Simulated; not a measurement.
# What PBE and CCSD(T) cost for BrCl2

BrCl2 (SMILES ClCl.[Br-]) has 3 atoms, and is taken here with a charge of −1 and with spin multiplicity 1. A run at the CCSD(T)/def2-TZVPPD level (159 basis functions) needed 14 s, on 2 threads of an Arm Neoverse V2.

Neighbour distances: Cl–Cl 2.31 Å. No bond of normal length joins Br and Cl2, which come within 3.65 Å. Single points, run with an electronic-structure code. Settings: def2-TZVPPD (159 functions). Hardware for each run: 2 threads of an Arm Neoverse V2.
- PBE-D4: 4.5 s; energy −3493.90052 hartree
- r²SCAN-D4: 11 s; energy −3494.57334 hartree
- B3LYP-D4: 2.5 s; energy −3494.71490 hartree
- PBE0-D4: 2.2 s; energy −3494.04009 hartree, HOMO–LUMO gap 1.85 eV
- ωB97M-V: 6.5 s; energy −3494.44002 hartree
- CCSD(T) (19 frozen orbitals): 14 s; energy −3492.20579 hartree, correlation energy −0.75053 hartree

On like hardware and at like settings, r²SCAN-D4 took about 2.4 times as long as PBE-D4, ωB97M-V about 1.5 times and CCSD(T) about 3.0 times.

The CCSD(T) run was launched with `dft run in.yaml --threads 2 --pin off --events-out ev --progress --plain --max-ram 5222MiB`.

Each time is the wall time of a single run on a shared host, where other jobs can slow it. The program was a development build of December 2026, and later builds may differ in speed. Unless noted, its times include a search for a lower state from other starts. The results hold for the settings shown, and need not be converged.
